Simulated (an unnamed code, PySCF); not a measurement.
Timings for C4H3N3S: r²SCAN, CCSD(T) and more

C4H3N3S (SMILES c1nsc2cn[nH]c12) has 11 atoms, and is taken here as neutral and with spin multiplicity 1. A run at the CCSD(T)/def2-SVP level (131 basis functions) needed 36 s in the unnamed code, on 2 threads of an Arm Neoverse V1.

Neighbour distances include: N–S 1.70 Å, C–S 1.74 Å, N–N 1.35 Å, C–N 1.32 to 1.37 Å. Single points, run with the unnamed code. Hardware for each run: 2 threads of an Arm Neoverse V1.

Method   Basis                       Energy (hartree)  Correlation energy (hartree)  Wall time  Notes
MP2      def2-TZVPP (301 functions)  −715.55920        −1.40689                      16 s       12 frozen orbitals
CCSD(T)  def2-SVP (131 functions)    −714.86882        −1.22084                      36 s       12 frozen orbitals

No cost ratio is given, since the runs differ in settings.

Another geometry was used too. Neighbour distances include: N–S 1.65 Å, C–S 1.72 Å, N–N 1.34 Å, C–N 1.30 to 1.35 Å. NMR calculation with field gradients, run with PySCF 2.14.0 (with in-house routines). Settings: pcSseg-1 (158 functions); density fitting; continuum solvent, benzene. PBE0 result: mean C shielding 41.4 ppm, mean H shielding 22.87 ppm, HOMO–LUMO gap 5.79 eV.

Neighbour distances include: N–S 1.65 Å, C–S 1.72 Å, N–N 1.34 Å, C–N 1.30 to 1.35 Å. Single point, run with the unnamed code. Settings: def2-SVP (131 functions); no search from other starts. r²SCAN-D4 took 1.9 s on 4 threads of an Arm Neoverse V1. Result: energy −716.07667 hartree.

The CCSD(T)/def2-SVP run was launched with:
    dft run input.yaml --threads 2 --pin off --max-ram 5220MiB --events-out events.jsonl --progress --plain --runs-dir runs

Times are wall-clock times, each measured once on a host shared with other jobs, which makes it rough. The times of the unnamed code are those of a development build of December 2026. Unless noted, its times include a search for a lower state from other starts. Results belong to these settings; their convergence is not shown here.
